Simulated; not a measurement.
# What r²SCAN and CCSD(T) cost for C2H11NSSi2

C2H11NSSi2 (SMILES C[SiH2]N[SiH2]SC) has 17 atoms, and is taken here as neutral and with spin multiplicity 1. A run at the CCSD(T)/def2-SVP level (151 basis functions) finished in 28 s, on 4 threads of an Arm Neoverse V1.

Neighbour distances include: Si–S 2.16 Å, C–S 1.84 Å, Si–N 1.74 to 1.76 Å, Si–C 1.88 Å. Single points, run with an electronic-structure code. Each run used 4 threads of an Arm Neoverse V1.

| Method | Basis | Energy (hartree) | Correlation energy (hartree) | Wall time | Notes |
| --- | --- | --- | --- | --- | --- |
| MP2 | def2-TZVPP (373 functions) | −1113.16665 | −0.99403 | 13 s | 18 frozen orbitals |
| CCSD(T) | def2-SVP (151 functions) | −1112.56610 | −0.89862 | 28 s | 18 frozen orbitals |

No ratio is drawn from the two times, since the runs differ in settings.

Another geometry was used too. Neighbour distances include: Si–S 2.15 Å, C–S 1.82 Å, Si–N 1.72 to 1.74 Å, Si–C 1.89 Å. Single point, computed with an electronic-structure code. Settings: def2-SVP (151 functions); no search from other starts. r²SCAN-D4 took 2.2 s on 4 threads of an Arm Neoverse V1. Result: energy −1114.26834 hartree.

The CCSD(T)/def2-SVP run was launched with `dft run input.yaml --threads 4 --pin off --max-ram 7830MiB --events-out events.jsonl --progress --plain --runs-dir runs`.

Each time is the wall time of a single run on a host shared with other jobs, which makes it rough. The times of the program are those of a development build of December 2026. Unless noted, its times include a search for a lower state from other starts. The results hold for the settings shown, and need not be converged.
